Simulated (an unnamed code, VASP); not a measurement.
# Timings for HfW: r²SCAN

The system is a crystal of composition HfW. A run at the r²SCAN level (2 atoms, 6×6×5 k mesh) took 5.1 s in the unnamed code, on 1 thread of an Arm Neoverse V2.

Starting cell: 2 atoms, space group P-6m2, edges of 2.960, 2.960 and 4.981 Å, angles of 90°, 90° and 120°, 18.90 Å³ per atom. Relaxation of cell and atoms, run with VASP 6.6.1. Settings: plane waves to 600 eV with PAW (Hf_pv, W_sv); a 21×21×12 k mesh; no spin polarisation; PBE with 1 MPI rank on an Intel Xeon 6975P-C (Granite Rapids). Result: relaxed volume 18.78 Å³/atom, no gap.

Another cell: 2 atoms, space group P-6m2, edges of 3.412, 3.412 and 3.323 Å, angles of 90°, 90° and 60°, 16.75 Å³ per atom. Single point with forces, stress and fields on a grid, computed with the unnamed code. Settings: plane waves to 500 eV with PAW; a 6×6×5 k mesh; no spin polarisation. r²SCAN took 5.1 s on 1 thread of an Arm Neoverse V2. Result: no gap, pressure 40.4 GPa.

The r²SCAN run was launched with `dft run input.yaml --threads 1 --pin off --max-ram 2560MiB --backend cpu --events-out ev --progress --plain --runs-dir out`.

Times are wall-clock times, each measured once on a host shared with other jobs, which makes it rough. The unnamed code was a development build of December 2026, and later builds may differ in speed. The results hold for the settings shown, and need not be converged.
